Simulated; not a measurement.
# CF2OZn: results and run times by method

CF2OZn has 5 atoms, and is taken here with a charge of +1 and with spin multiplicity 2. A run at the r²SCAN-D4/def2-SVP level (87 basis functions) finished in 5.4 s, on 1 thread of an Arm Neoverse V1.

Neighbour distances: C–F 1.37 Å, C–O 1.13 Å. No bond of normal length joins CF2O and Zn, which come within 2.32 Å. Single points, computed with an electronic-structure code. Settings: unrestricted. Each run used 1 thread of an Arm Neoverse V1.

| Method | Basis | Energy (hartree) | Wall time | Notes |
| --- | --- | --- | --- | --- |
| r²SCAN-D4 | def2-SVP (87 functions) | −2091.43428 | 5.4 s | no search from other starts |
| HF | STO-3G (38 functions) | −2064.57181 | 6.3 s |  |

No cost ratio is given, since the runs differ in settings. ⟨S²⟩ of the unrestricted determinant reaches 1.75, against 0.75 for a pure spin state.

The r²SCAN-D4/def2-SVP run was launched with `dft run input.yaml --threads 1 --pin off --max-ram 2610MiB --events-out events.jsonl --progress --plain --runs-dir runs`.

Each time is the wall time of a single run on a host shared with other jobs, which makes it rough. The program was a development build of December 2026, and later builds may differ in speed. Unless noted, its times include a search for a lower state from other starts. The results hold for the settings shown, and need not be converged.
